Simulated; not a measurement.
C2H6GeS at 11 levels of theory: results, times and hardware

C2H6GeS (SMILES [CH3][GeH]1[CH2][S]1) has 10 atoms, and is taken here as neutral and with spin multiplicity 1. A run at the CCSD(T)/def2-TZVPP level (236 basis functions) finished in 2.6 min, on 4 threads of an Arm Neoverse V1.

Neighbour distances include: Ge–S 2.19 Å, Ge–C 1.93 to 1.94 Å, C–S 1.85 Å, Ge–H 1.53 Å. Single points, computed with an electronic-structure code. Each run used 4 threads of an Arm Neoverse V1.

Method      Basis                       Energy (hartree)  Correlation energy (hartree)  HOMO–LUMO gap (eV)  Dipole (D)  Wall time  Notes
BLYP-D4     def2-TZVPP (236 functions)  −2555.07771       –                             4.41                –           2.3 s
revPBE-D4   def2-TZVPP (236 functions)  −2554.82728       –                             4.52                –           2.3 s
B97M-V      def2-TZVPP (236 functions)  −2554.57504       –                             5.07                –           11 s
r²SCAN-D4   def2-TZVPP (236 functions)  −2554.97652       –                             4.95                2.72        6.0 s      also forces
HSE06-D4    def2-TZVPP (236 functions)  −2554.55608       –                             5.78                –           4.0 s
PBE0-D4     def2-TZVPP (236 functions)  −2554.56839       –                             6.55                –           3.6 s
r²SCANh-D4  def2-TZVPP (236 functions)  −2554.96407       –                             5.71                –           6.5 s
B2PLYP      def2-TZVPP (236 functions)  −2554.48548       –                             –                   –           6.5 s      16 frozen orbitals
MP2         def2-QZVPP (453 functions)  −2553.29927       −1.08186                      –                   –           26 s       16 frozen orbitals
RPA@PBE     def2-TZVPP (236 functions)  −2553.37879       −1.27643                      –                   –           5.5 s      16 frozen orbitals
CCSD(T)     def2-TZVPP (236 functions)  −2553.01383       −0.85297                      –                   –           2.6 min    16 frozen orbitals

With matching settings and hardware, B2PLYP/def2-TZVPP took about 2.8 times as long as BLYP-D4/def2-TZVPP, RPA@PBE/def2-TZVPP about 2.4 times and CCSD(T)/def2-TZVPP about 68 times. No ratio to BLYP-D4/def2-TZVPP is drawn for r²SCAN-D4/def2-TZVPP or MP2/def2-QZVPP, since the runs differ in settings.

The CCSD(T)/def2-TZVPP run was launched with:
    dft run in.yaml --threads 4 --pin off --events-out ev --progress --plain --max-ram 10444MiB

Times are wall-clock times, each measured once on a host shared with other jobs, which makes it rough. The program was a development build of December 2026, and later builds may differ in speed. Unless noted, its times include a search for a lower state from other starts. Results belong to these settings; their convergence is not shown here.
